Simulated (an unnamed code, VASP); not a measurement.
# What r²SCAN cost for HgAsI5

The system is a crystal of composition HgAsI5. A relaxation of cell and atoms at the r²SCAN+rVV10 level (7 atoms, 4×4×4 k mesh) finished in 42 min in VASP, with 1 MPI rank on an Intel Xeon.

Starting cell: 7 atoms, space group P4/mmm, edges of 5.295, 5.295 and 7.838 Å, angles of 90°, 31.39 Å³ per atom. Relaxation of cell and atoms, computed with VASP 6.6.1. Settings: plane waves to 550 eV with PAW (As, Hg, I); a 4×4×4 k mesh; no spin polarisation. r²SCAN+rVV10 took 42 min with 1 MPI rank on an Intel Xeon. Result: relaxed volume 33.00 Å³/atom, no gap.

The time of r²SCAN+rVV10 includes a first relaxation with PBE, which took 17 min.

Starting cell: 7 atoms, space group P4/mmm, edges of 5.652, 5.652 and 9.847 Å, angles of 90°, 44.93 Å³ per atom. Relaxation of cell and atoms, computed with the unnamed code. Settings: plane waves to 420 eV with PAW; a 4×4×2 k mesh; no spin polarisation; PBEsol. Result: relaxed volume 31.39 Å³/atom, no gap.

Each step of the r²SCAN+rVV10 run was launched with `mpirun -np 1 vasp_std > vasp.out`.

Each time is the wall time of a single run on a host shared with other jobs, which makes it rough. The unnamed code was a development build of December 2026. The results hold for the settings shown, and need not be converged.
